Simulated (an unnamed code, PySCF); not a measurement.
# CH5ClSi at 14 levels of theory: results, times and hardware

CH5ClSi has 8 atoms, and is taken here as neutral and with spin multiplicity 1. A run at the CCSD(T)/def2-TZVPP level (185 basis functions) needed 27 s in the unnamed code, on 4 threads of an AMD EPYC.

Neighbour distances: Si–Cl 2.06 Å, Si–C 1.86 Å, Si–H 1.48 Å, C–H 1.09 Å. The geometry need not be a minimum. Single points, run with the unnamed code. Hardware for each run: 4 threads of an AMD EPYC.

| Method | Basis | Energy (hartree) | Correlation energy (hartree) | HOMO–LUMO gap (eV) | Wall time | Notes |
| --- | --- | --- | --- | --- | --- | --- |
| BLYP-D4 | def2-TZVPP (185 functions) | −790.87716 | – | – | 1.7 s |  |
| PBE-D4 | def2-TZVPP (185 functions) | −790.50451 | – | – | 1.8 s |  |
| B97M-V | def2-TZVPP (185 functions) | −790.71300 | – | – | 6.0 s |  |
| r²SCAN-D4 | def2-TZVPP (185 functions) | −790.82168 | – | – | 2.8 s |  |
| B3LYP-D4 | def2-TZVPP (185 functions) | −790.95523 | – | – | 2.3 s |  |
| PBE0-D4 | def2-TZVPP (185 functions) | −790.58236 | – | 9.21 | 2.8 s |  |
| ωB97M-V | def2-TZVPP (185 functions) | −790.82747 | – | – | 6.0 s |  |
| B2PLYP | def2-TZVPP (185 functions) | −790.61165 | – | – | 4.5 s | 11 frozen orbitals |
| MP2 | def2-QZVPP (347 functions) | −789.87535 | −0.53691 | – | 16 s | 11 frozen orbitals |
| RPA@PBE | def2-TZVPP (185 functions) | −790.14950 | −0.87199 | – | 3.5 s | 11 frozen orbitals |
| CCSD(T) | def2-TZVPP (185 functions) | −789.87809 | −0.56368 | – | 27 s | 11 frozen orbitals |

At the same numerical settings on the same kind of machine, B2PLYP/def2-TZVPP took about 2.5 times as long as PBE-D4/def2-TZVPP, RPA@PBE/def2-TZVPP about 2.0 times and CCSD(T)/def2-TZVPP about 15 times. No ratio to PBE-D4/def2-TZVPP is drawn for MP2/def2-QZVPP, since the runs differ in settings.

Another geometry was used too. Neighbour distances: Si–Cl 2.27 Å, Si–C 1.94 Å, Si–H 1.60 Å, C–H 1.17 to 1.18 Å. Single points, computed with PySCF 2.14.0. Hardware for each run: 1 thread of an Arm Neoverse V2.

| Method | Basis | Energy (hartree) | Correlation energy (hartree) | HOMO–LUMO gap (eV) | Notes |
| --- | --- | --- | --- | --- | --- |
| G₀W₀@HCTH147 | aug-cc-pVDZ (122 functions) | – | – | 10.89 | density fitting with cc-pvtz-jkfit |
| CCSD(T) | 6-31G* (60 functions) | −789.60358 | −0.41010 | – |  |

The GW gap is that between quasiparticle levels.

Neighbour distances at the start: Si–Cl 2.13 Å, Si–C 1.87 Å, Si–H 1.46 Å, C–H 1.11 Å. Geometry optimisations, computed with the unnamed code. Settings: STO-3G (28 functions). Each run used 1 thread of an Arm Neoverse V1.

| Method | Energy (hartree) | Dipole (D) | Wall time |
| --- | --- | --- | --- |
| r²SCAN | −781.97749 | 2.95 | 19 s |
| BHLYP-D4 | −782.03730 | 3.06 | 14 s |

No cost ratio is given, because of possibly different numbers of steps.

The CCSD(T)/def2-TZVPP run was launched with `dft run in.yaml --threads 4 --pin off --events-out ev --progress --plain --max-ram 9574MiB`.

Each time is the wall time of a single run on a host shared with other jobs, which makes it rough. The times of the unnamed code are those of a development build of December 2026. Unless noted, its times include a search for a lower state from other starts. Results belong to these settings; their convergence is not shown here.
